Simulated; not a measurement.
# The cost of calculations on Si2NH4

Si2NH4 (SMILES [N][SiH].[SiH3]) has 7 atoms, and is taken here as neutral and with spin multiplicity 2. A run at the r²SCAN-D4/def2-SVP level (70 basis functions) finished in 3.9 s, on 1 thread of an Intel Xeon Platinum 8259CL (Cascade Lake). Every run below took under ten seconds.

Neighbour distances: Si–N 1.55 Å, Si–H 1.45 to 1.46 Å. No bond of normal length joins SiNH and SiH3, which come within 3.06 Å. Single points, computed with an electronic-structure code. Settings: unrestricted. Each one ran with 1 thread of an Intel Xeon Platinum 8259CL (Cascade Lake).

| Method | Basis | Energy (hartree) | Wall time | Notes |
| --- | --- | --- | --- | --- |
| r²SCAN-D4 | def2-SVP (70 functions) | −635.62130 | 3.9 s | no search from other starts |
| HF | STO-3G (27 functions) | −627.03586 | 1.1 s |  |

No ratio is drawn from the two times, since the runs differ in settings. ⟨S²⟩ of the unrestricted determinant reaches 1.93, against 0.75 for a pure spin state.

The r²SCAN-D4/def2-SVP run was launched with `dft run input.yaml --threads 1 --pin off --max-ram 2610MiB --events-out events.jsonl --progress --plain --runs-dir runs`.

Each time is the wall time of a single run on a shared host, where other jobs can slow it. The program was a development build of December 2026, and later builds may differ in speed. Unless noted, its times include a search for a lower state from other starts. Results belong to these settings; their convergence is not shown here.
